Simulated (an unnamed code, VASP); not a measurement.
# What r²SCAN cost for La2GaP3

The system is a crystal of composition La2GaP3. A relaxation of cell and atoms at the r²SCAN+rVV10 level (6 atoms, 8×8×8 k mesh) needed 5.2 min in the unnamed code, on 2 threads of an AMD EPYC 7R13 (Zen 3).

Starting cell: 6 atoms, space group Immm, edges of 8.048 Å, angles of 146°, 45.1° and 151.3°, 23.31 Å³ per atom. Relaxation of cell and atoms, computed with the unnamed code. Further output: fields on a grid. Settings: plane waves to 500 eV with PAW; an 8×8×8 k mesh; no spin polarisation. r²SCAN+rVV10 took 5.2 min on 2 threads of an AMD EPYC 7R13 (Zen 3). Result: relaxed volume 24.05 Å³/atom, no gap.

The cell is the same as at the start above. Single point with forces and stress, run with VASP 6.6.1. Settings: plane waves to 500 eV with PAW (Ga_d, La, P); a 6×6×6 k mesh; no spin polarisation; PBEsol with 1 MPI rank on an Intel Xeon (Emerald Rapids). Result: no gap, pressure 0.0 GPa.

The r²SCAN+rVV10 run was launched with `dft run input.yaml --threads 2 --pin off --max-ram 18432MiB --backend cpu --events-out ev --progress --plain --runs-dir out`.

Times are wall-clock times, each measured once on a host shared with other jobs, which makes it rough. The unnamed code was a development build of December 2026, and later builds may differ in speed. Results belong to these settings; their convergence is not shown here.
